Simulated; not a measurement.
# The cost of calculations on In5Sn5

In5Sn5 has 10 atoms, and is taken here with a charge of −1 and with spin multiplicity 3, which need not be its ground state. A run at the r²SCAN-D4/def2-SVP level (260 basis functions) finished in 3.1 min, on 4 threads of an Arm Neoverse V1, building on an earlier run.

Neighbour distances: Sn–Sn 2.93 to 3.44 Å, In–Sn 2.94 to 3.50 Å, In–In 2.93 to 3.51 Å. Single points, computed with an electronic-structure code. Settings: def2-SVP (260 functions); unrestricted; no search from other starts; core potential. Hardware for each run: 4 threads of an Arm Neoverse V1.

| Method | Energy (hartree) | Wall time | Notes |
| --- | --- | --- | --- |
| PBE-D4 | −2022.70973 | 74 s |  |
| r²SCAN-D4 | −2023.40314 | 3.1 min | started from an earlier run |

No ratio is drawn from the two times, since the runs differ in settings.

The r²SCAN-D4 run was launched with `dft run in.yaml --threads 4 --pin off --events-out ev --progress --plain --max-ram 6963MiB`.

Each time is the wall time of a single run on a shared host, where other jobs can slow it. The program was a development build of December 2026, and later builds may differ in speed. The results hold for the settings shown, and need not be converged.
